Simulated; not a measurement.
# How long does HSE06 take for AlSi15C16?

The system is a supercell of composition AlSi15C16. A run at the HSE06 level (32 atoms, 1×1×1 shifted k mesh) took 28 s, on 8 threads of an Arm Neoverse V2, building on an earlier run. Every run below took under a minute.

Cell: 32 atoms, edges of 6.188, 6.188 and 10.129 Å, angles of 90°, 90° and 120°, 10.50 Å³ per atom. Single points with forces, computed with an electronic-structure code. Settings: a 1×1×1 shifted k mesh; spin-polarised; total moment held. Each one ran with 8 threads of an Arm Neoverse V2.
- PBE (plane waves to 550 eV with PAW (an earlier set)): 3.8 s; gap 0.23 eV, largest force 0.019 eV/Å, net moment 1.00 μB
- r²SCAN (plane waves to 500 eV with PAW (an earlier set)): 6.5 s; gap 0.35 eV, largest force 0.168 eV/Å, net moment 1.00 μB
- HSE06 (plane waves to 420 eV with PAW (an earlier set); started from an earlier run; also populations, field gradients and analysis of states): 28 s; largest force 0.419 eV/Å

No ratio to PBE is drawn for r²SCAN or HSE06, since the runs differ in settings. At one k point in this cell, the results of HSE06 may be off.

The HSE06 run was launched with `dft run input.yaml --threads 8 --pin off --max-ram 19783MiB --backend cpu --events-out ev --progress --plain --runs-dir out`.

Times are wall-clock times, each measured once on a host shared with other jobs, which makes it rough. The times of the program are those of a development build of December 2026. With spin, its times can include a search for a lower state. Gaps lie between the cell's highest filled and lowest empty level on the k mesh. The 1×1×1 mesh is coarse, and a denser one would cost more. The results hold for the settings shown, and need not be converged.
